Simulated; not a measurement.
# C2H2OSi at 2 levels of theory: results, times and hardware

C2H2OSi (SMILES [O-][SiH]1[C]=C1) has 6 atoms, and is taken here with a charge of −1 and with spin multiplicity 2. A run at the r²SCAN-D4/def2-SVPD level (103 basis functions) took 1.4 s, on 2 threads of an Intel Xeon 6975P-C (Granite Rapids). Every run below took under ten seconds.

Neighbour distances include: Si–O 1.54 Å, Si–C 1.93 to 1.94 Å, C–C 1.31 Å, Si–H 1.49 Å. Single points, computed with an electronic-structure code. Settings: unrestricted. Each one ran with 2 threads of an Intel Xeon 6975P-C (Granite Rapids).
- r²SCAN-D4 (def2-SVPD, 103 functions; no search from other starts): 1.4 s; energy −441.77470 hartree
- HF (STO-3G, 26 functions): 0.16 s; energy −435.05860 hartree

No ratio is drawn from the two times, since the runs differ in settings. The highest filled level lies above zero in at least one run, where the extra charge is then held only by the finite basis.

The r²SCAN-D4/def2-SVPD run was launched with `dft run input.yaml --threads 2 --pin off --max-ram 4350MiB --events-out events.jsonl --progress --plain --runs-dir runs`.

Each time is the wall time of a single run on a host shared with other jobs, which makes it rough. The program was a development build of December 2026, and later builds may differ in speed. Unless noted, its times include a search for a lower state from other starts. Results belong to these settings; their convergence is not shown here.
